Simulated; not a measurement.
# The cost of calculations on C5H6BrCl

C5H6BrCl has 13 atoms, and is taken here as neutral and with spin multiplicity 1. A run at the r²SCAN-D4/def2-SVP level (150 basis functions) finished in 1.6 s, on 4 threads of an Intel Xeon 6975P-C (Granite Rapids). Every run below took under ten seconds.

Neighbour distances: C–Br 1.94 Å, C–Cl 1.75 Å, C–C 1.53 to 1.85 Å, C–H 1.08 to 1.09 Å. Single points, computed with an electronic-structure code. Hardware for each run: 4 threads of an Intel Xeon 6975P-C (Granite Rapids).

| Method | Basis | Energy (hartree) | Wall time | Notes |
| --- | --- | --- | --- | --- |
| r²SCAN-D4 | def2-SVP (150 functions) | −3227.67697 | 1.6 s | no search from other starts |
| HF | STO-3G (58 functions) | −3189.71113 | 0.22 s |  |

No cost ratio is given, since the runs differ in settings.

The r²SCAN-D4/def2-SVP run was launched with `dft run input.yaml --threads 4 --pin off --max-ram 7830MiB --events-out events.jsonl --progress --plain --runs-dir runs`.

Times are wall-clock times, each measured once on a host shared with other jobs, which makes it rough. The program was a development build of December 2026, and later builds may differ in speed. Unless noted, its times include a search for a lower state from other starts. The results hold for the settings shown, and need not be converged.
